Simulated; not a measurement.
# Timings for NbWS5: PBE and r²SCAN

The system is a crystal of composition NbWS5. A run at the r²SCAN level (14 atoms, 10×2×6 k mesh) took 1.8 min, on 1 thread of an Intel Xeon 6975P-C (Granite Rapids).

Cell: 14 atoms, space group Pmn2_1, edges of 3.280, 17.643 and 5.321 Å, angles of 90°, 21.99 Å³ per atom. Single points with forces and stress, computed with an electronic-structure code. Settings: a 10×2×6 k mesh; no spin polarisation. Each run used 1 thread of an Intel Xeon 6975P-C (Granite Rapids).
- PBE (plane waves to 420 eV with PAW; also bands on a path, DOS and populations): 5.9 min; no gap, pressure 0.0 GPa, largest force 0.006 eV/Å
- r²SCAN (plane waves to 500 eV with PAW): 1.8 min; no gap, pressure −1.2 GPa, largest force 0.392 eV/Å

No cost ratio is given, since the runs differ in settings.

The r²SCAN run was launched with `dft run input.yaml --threads 1 --pin off --max-ram 2560MiB --backend cpu --events-out ev --progress --plain --runs-dir out`.

Each time is the wall time of a single run on a shared host, where other jobs can slow it. The times of the program are those of a development build of December 2026. Results belong to these settings; their convergence is not shown here.
